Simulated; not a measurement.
# The cost of calculations on C5H3FO2

C5H3FO2 (SMILES O=CC1=C(F)C(O)=C1) has 11 atoms, and is taken here as neutral and with spin multiplicity 1. A run at the CCSD(T)/def2-SVP level (127 basis functions) took 20 s, on 2 threads of an AMD EPYC 9R45 (Zen 5). Every run below took under a minute.

Neighbour distances include: C–F 1.30 Å, C–O 1.21 to 1.33 Å, C–C 1.34 to 1.58 Å, O–H 0.96 Å. Single points, computed with an electronic-structure code. Each one ran with 2 threads of an AMD EPYC 9R45 (Zen 5).

| Method | Basis | Energy (hartree) | Correlation energy (hartree) | Wall time | Notes |
| --- | --- | --- | --- | --- | --- |
| MP2 | def2-TZVPP (290 functions) | −441.74505 | −1.47869 | 8.7 s | 8 frozen orbitals |
| CCSD(T) | def2-SVP (127 functions) | −441.00066 | −1.26083 | 20 s | 8 frozen orbitals |

No cost ratio is given, since the runs differ in settings.

Another geometry was used too. Neighbour distances include: C–F 1.32 Å, C–O 1.21 to 1.33 Å, C–C 1.34 to 1.57 Å, O–H 0.97 Å. Single point, run with an electronic-structure code. Settings: def2-SVP (127 functions); no search from other starts. r²SCAN-D4 took 1.4 s on 2 threads of an AMD EPYC 9R45 (Zen 5). Result: energy −441.91545 hartree, HOMO–LUMO gap 1.62 eV.

The CCSD(T)/def2-SVP run was launched with `dft run input.yaml --threads 2 --pin off --max-ram 5220MiB --events-out events.jsonl --progress --plain --runs-dir runs`.

Times are wall-clock times, each measured once on a shared host, where other jobs can slow it. The times of the program are those of a development build of December 2026. Unless noted, its times include a search for a lower state from other starts. The results hold for the settings shown, and need not be converged.
